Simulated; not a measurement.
# What r²SCAN and CCSD(T) cost for AlBGeH2

AlBGeH2 has 5 atoms, and is taken here with a charge of +1 and with spin multiplicity 2. A run at the CCSD(T)/def2-SVP level (74 basis functions) finished in 20 s, on 1 thread of an Intel Xeon at 2.5 GHz (Skylake/Cascade Lake). Every run below took under a minute.

Neighbour distances include: Al–Ge 2.50 Å, B–Ge 1.98 Å, Al–B 2.50 Å, Al–H 1.57 Å. Single points, run with an electronic-structure code. Settings: unrestricted. Hardware for each run: 1 thread of an Intel Xeon at 2.5 GHz (Skylake/Cascade Lake).

| Method | Basis | Energy (hartree) | Correlation energy (hartree) | Wall time | Notes |
| --- | --- | --- | --- | --- | --- |
| MP2 | def2-TZVPP (149 functions) | −2343.19012 | −0.36778 | 29 s | 15 frozen orbitals |
| CCSD(T) | def2-SVP (74 functions) | −2342.80601 | −0.36397 | 20 s | 15 frozen orbitals |

No ratio is drawn from the two times, since the runs differ in settings.

Another geometry was used too. Neighbour distances include: Al–Ge 2.56 Å, B–Ge 2.00 Å, Al–B 2.10 Å, Al–H 1.56 Å. Single point, computed with an electronic-structure code. Settings: def2-SVP (74 functions); unrestricted; no search from other starts. r²SCAN-D4 took 8.4 s on 1 thread of an Intel Xeon at 2.5 GHz (Skylake/Cascade Lake). Result: energy −2344.70653 hartree.

The CCSD(T)/def2-SVP run was launched with `dft run input.yaml --threads 1 --pin off --max-ram 2610MiB --events-out events.jsonl --progress --plain --runs-dir runs`.

Times are wall-clock times, each measured once on a shared host, where other jobs can slow it. The times of the program are those of a development build of December 2026. Unless noted, its times include a search for a lower state from other starts. The results hold for the settings shown, and need not be converged.
